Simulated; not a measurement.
# Timings for Cu4N4H12Cl4: PBE and r²SCAN

Cu4N4H12Cl4 has 24 atoms, and is taken here as neutral and with spin multiplicity 3, which need not be its ground state. A run at the r²SCAN-D4/def2-SVP level (312 basis functions) finished in 95 s, on 4 threads of an Arm Neoverse V1, building on an earlier run. Every run below took under five minutes.

Neighbour distances: Cu–Cu 2.58 to 2.63 Å, Cu–Cl 2.25 to 2.56 Å, Cu–N 2.03 Å, N–H 1.03 to 1.04 Å. Single points, computed with an electronic-structure code. Settings: def2-SVP (312 functions); unrestricted; no search from other starts. Each one ran with 4 threads of an Arm Neoverse V1.
- PBE-D4: 49 s; energy −8625.86702 hartree
- r²SCAN-D4 (started from an earlier run): 95 s; energy −8627.61109 hartree

No cost ratio is given, since the runs differ in settings.

The r²SCAN-D4 run was launched with `dft run in.yaml --threads 4 --pin off --events-out ev --progress --plain --max-ram 6963MiB`.

Times are wall-clock times, each measured once on a host shared with other jobs, which makes it rough. The program was a development build of December 2026, and later builds may differ in speed. The results hold for the settings shown, and need not be converged.
